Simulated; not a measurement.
The cost of calculations on AlSiSO

AlSiSO (SMILES O=[Si]=[S+][Al]) has 4 atoms, and is taken here with a charge of +1 and with spin multiplicity 1. A run at the r²SCAN-D4/def2-SVP level (68 basis functions) took 3.3 s, on 1 thread of an AMD EPYC (Zen 3). Every run below took under ten seconds.

Neighbour distances: Si–S 2.05 Å, Al–S 2.26 Å, Si–O 1.49 Å. Single points, computed with an electronic-structure code. Each one ran with 1 thread of an AMD EPYC (Zen 3).

Method     Basis                    Energy (hartree)  Wall time  Notes
r²SCAN-D4  def2-SVP (68 functions)  −1004.59728       3.3 s      no search from other starts
HF         STO-3G (32 functions)    −991.43854        0.65 s

No cost ratio is given, since the runs differ in settings.

The r²SCAN-D4/def2-SVP run was launched with:
    dft run input.yaml --threads 1 --pin off --max-ram 2610MiB --events-out events.jsonl --progress --plain --runs-dir runs

Each time is the wall time of a single run on a shared host, where other jobs can slow it. The times of the program are those of a development build of December 2026. Unless noted, its times include a search for a lower state from other starts. The results hold for the settings shown, and need not be converged.
